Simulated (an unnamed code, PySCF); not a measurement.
# C5H10SSi at 3 levels of theory: results, times and hardware

C5H10SSi has 17 atoms, and is taken here as neutral and with spin multiplicity 1.

Neighbour distances include: Si–S 2.14 Å, C–S 1.80 Å, C–C 1.54 to 1.84 Å, Si–H 1.45 to 1.46 Å. Single points, computed with the unnamed code. Each one ran with 4 threads of an Arm Neoverse V1.

| Method | Basis | Energy (hartree) | Wall time | Notes |
| --- | --- | --- | --- | --- |
| r²SCAN-D4 | def2-SVP (156 functions) | −883.63918 | 2.1 s | no search from other starts |
| HF | STO-3G (53 functions) | −871.59447 | 0.22 s |  |

No cost ratio is given, since the runs differ in settings.

Another geometry was used too. Neighbour distances include: Si–S 2.14 Å, C–S 1.80 Å, C–C 1.54 to 1.85 Å, Si–H 1.49 Å. NMR calculation, run with PySCF 2.14.0 (with in-house routines). Settings: pcSseg-1 (183 functions); density fitting; ωB97X-D. Result: mean C shielding 137.4 ppm, mean H shielding 28.73 ppm, HOMO–LUMO gap 10.79 eV.

The r²SCAN-D4/def2-SVP run was launched with `dft run input.yaml --threads 4 --pin off --max-ram 7830MiB --events-out events.jsonl --progress --plain --runs-dir runs`.

Each time is the wall time of a single run on a host shared with other jobs, which makes it rough. The unnamed code was a development build of December 2026, and later builds may differ in speed. Unless noted, its times include a search for a lower state from other starts. The results hold for the settings shown, and need not be converged.
